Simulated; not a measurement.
# The cost of calculations on In3GaAs4

The system is a periodic cell of composition In3GaAs4. A relaxation of cell and atoms at the r²SCAN level (16 atoms, 4×4×4 k mesh) finished in 2.4 min, on 8 threads of an Intel Xeon 6975P-C (Granite Rapids).

Starting cell: 16 atoms, space group P1, edges of 7.295, 7.295 and 8.424 Å, angles of 90°, 106.8° and 99.6°, 26.42 Å³ per atom. Relaxations of cell and atoms, run with an electronic-structure code. Settings: a 4×4×4 k mesh; no spin polarisation.
- PBE (plane waves to 420 eV with PAW (an earlier set)): 1.8 min on 8 threads of an Intel Xeon Platinum 8488C (Sapphire Rapids); relaxed volume 28.03 Å³/atom, no gap
- PBEsol (plane waves to 420 eV with PAW (an earlier set)): 1.9 min on 8 threads of an Intel Xeon Platinum 8488C (Sapphire Rapids); relaxed volume 26.71 Å³/atom, no gap
- r²SCAN (plane waves to 500 eV with PAW (an earlier set)): 2.4 min on 8 threads of an Intel Xeon 6975P-C (Granite Rapids); relaxed volume 26.93 Å³/atom, gap 0.22 eV

No ratio to PBE is drawn for r²SCAN, since the runs differ in hardware and settings.

The r²SCAN run was launched with `dft run input.yaml --threads 8 --pin off --max-ram 22528MiB --backend cpu --events-out ev --progress --plain --runs-dir out`.

Times are wall-clock times, each measured once on a shared host, where other jobs can slow it. The program was a development build of December 2026, and later builds may differ in speed. Gaps are read on the k mesh, which can miss the band edges. The results hold for the settings shown, and need not be converged.
